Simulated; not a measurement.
# What r²SCAN and CCSD(T) cost for C4H3ClOSe

C4H3ClOSe (SMILES Oc1c[se]cc1Cl) has 10 atoms, and is taken here as neutral and with spin multiplicity 1. A run at the CCSD(T)/def2-SVP level (135 basis functions) needed 50 s, on 2 threads of an Intel Xeon at 2.7 GHz.

Neighbour distances include: C–Se 1.87 to 1.88 Å, C–Cl 1.75 Å, C–O 1.35 Å, C–C 1.36 to 1.45 Å. Single points, computed with an electronic-structure code. Each one ran with 2 threads of an Intel Xeon at 2.7 GHz.

| Method | Basis | Energy (hartree) | Correlation energy (hartree) | Wall time | Notes |
| --- | --- | --- | --- | --- | --- |
| MP2 | def2-TZVPP (287 functions) | −3088.81647 | −1.33172 | 17 s | 19 frozen orbitals |
| CCSD(T) | def2-SVP (135 functions) | −3087.90799 | −1.14577 | 50 s | 19 frozen orbitals |

No ratio is drawn from the two times, since the runs differ in settings.

Another geometry was used too. Neighbour distances include: C–Se 1.85 Å, C–Cl 1.73 Å, C–O 1.35 Å, C–C 1.36 to 1.43 Å. Single point, computed with an electronic-structure code. Settings: def2-SVP (135 functions); no search from other starts. r²SCAN-D4 took 2.9 s on 2 threads of an Intel Xeon at 2.7 GHz. Result: energy −3090.42022 hartree, HOMO–LUMO gap 4.12 eV.

The CCSD(T)/def2-SVP run was launched with `dft run input.yaml --threads 2 --pin off --max-ram 5220MiB --events-out events.jsonl --progress --plain --runs-dir runs`.

Each time is the wall time of a single run on a shared host, where other jobs can slow it. The program was a development build of December 2026, and later builds may differ in speed. Unless noted, its times include a search for a lower state from other starts. The results hold for the settings shown, and need not be converged.
